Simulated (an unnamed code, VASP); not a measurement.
# What PBE and HSE06 cost for AlB17N18

The system is a supercell of composition AlB17N18. A run at the HSE06 level (36 atoms, 1×1×1 shifted k mesh) finished in 13 s in the unnamed code, on 8 threads of an Arm Neoverse V1, building on an earlier run.

Cell: 36 atoms, edges of 7.465, 7.465 and 6.495 Å, angles of 90°, 90° and 120°, 8.71 Å³ per atom. Single points with forces, computed with the unnamed code. Settings: a 1×1×1 shifted k mesh; no spin polarisation.

| Method | Basis | Gap (eV) | Largest force (eV/Å) | Wall time | Hardware | Notes |
| --- | --- | --- | --- | --- | --- | --- |
| PBE | PAW (an earlier set), 550 eV | 3.87 | 0.023 | 2.1 s | 8 threads, Arm Neoverse V1 |  |
| r²SCAN | PAW (an earlier set), 500 eV | 4.42 | 0.212 | 3.1 s | 8 threads, Arm Neoverse V1 |  |
| HSE06 | PAW (an earlier set), 420 eV | 5.28 | 0.262 | 13 s | 8 threads, Arm Neoverse V1 | started from an earlier run; also populations and analysis of states |
| HSE06 | PAW (an earlier set), 420 eV | 5.28 | 0.262 | 13 s | 1 × NVIDIA H100 + 2 threads, AMD EPYC 7R13 (Zen 3) | started from an earlier run; also populations and analysis of states |

No ratio to PBE is drawn for r²SCAN, HSE06 (CPU) or HSE06 (GPU), since the runs differ in hardware or settings.

The cell is the same as above. Single points with forces and stress, computed with VASP 6.6.1. Settings: a 1×1×1 shifted k mesh; no spin polarisation; symmetry off. Each run used 1 MPI rank on an Intel Xeon.

| Method | Basis | Gap (eV) | Pressure (GPa) | Largest force (eV/Å) | Notes |
| --- | --- | --- | --- | --- | --- |
| LDA | PAW (Al, B, N), 520 eV | 3.73 | 5.1 | 0.135 |  |
| r²SCAN | PAW (Al, B, N), 580 eV | 4.46 | 9.6 | 0.236 |  |
| HSE06 | PAW (Al, B, N), 520 eV | 5.34 | 7.5 | 0.252 | PRECFOCK = Fast |

From LDA to HSE06 the gap goes from 3.73 to 5.34 eV. r²SCAN and HSE06 include a first step with PBE.

The HSE06 (unnamed code, CPU) run was launched with `dft run input.yaml --threads 8 --pin off --max-ram 18841MiB --backend cpu --events-out ev --progress --plain --runs-dir out`.

Times are wall-clock times, each measured once on a host shared with other jobs, which makes it rough. Other jobs may have used the GPU too. The unnamed code was a development build of December 2026, and later builds may differ in speed. Gaps lie between the cell's highest filled and lowest empty level on the k mesh. The 1×1×1 mesh is coarse, and a denser one would cost more. The results hold for the settings shown, and need not be converged.
